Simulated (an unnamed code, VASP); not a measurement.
# The cost of calculations on SbP

The system is a crystal of composition SbP. A relaxation of cell and atoms at the r²SCAN level (2 atoms, 16×16×18 k mesh) finished in 28 min in VASP, with 1 MPI rank on an Intel Xeon.

Starting cell: 2 atoms, space group P4/mmm, edges of 3.572, 3.572 and 3.249 Å, angles of 90°, 20.73 Å³ per atom. Relaxation of cell and atoms, run with VASP 6.6.1. Settings: plane waves to 600 eV with PAW (P, Sb); a 16×16×18 k mesh; no spin polarisation. r²SCAN took 28 min with 1 MPI rank on an Intel Xeon. Result: relaxed volume 20.41 Å³/atom, no gap.

The time of r²SCAN includes a first step with PBE, which took 70 s.

Starting cell: 2 atoms, space group P4/mmm, edges of 3.683, 3.683 and 3.810 Å, angles of 90°, 25.83 Å³ per atom. Relaxation of cell and atoms, computed with the unnamed code. Settings: plane waves to 420 eV with PAW; a 5×5×5 k mesh; no spin polarisation; PBE. Result: relaxed volume 21.00 Å³/atom, no gap.

Each step of the r²SCAN run was launched with `mpirun -np 1 vasp_std > vasp.out`.

Times are wall-clock times, each measured once on a host shared with other jobs, which makes it rough. The unnamed code was a development build of December 2026. The results hold for the settings shown, and need not be converged.
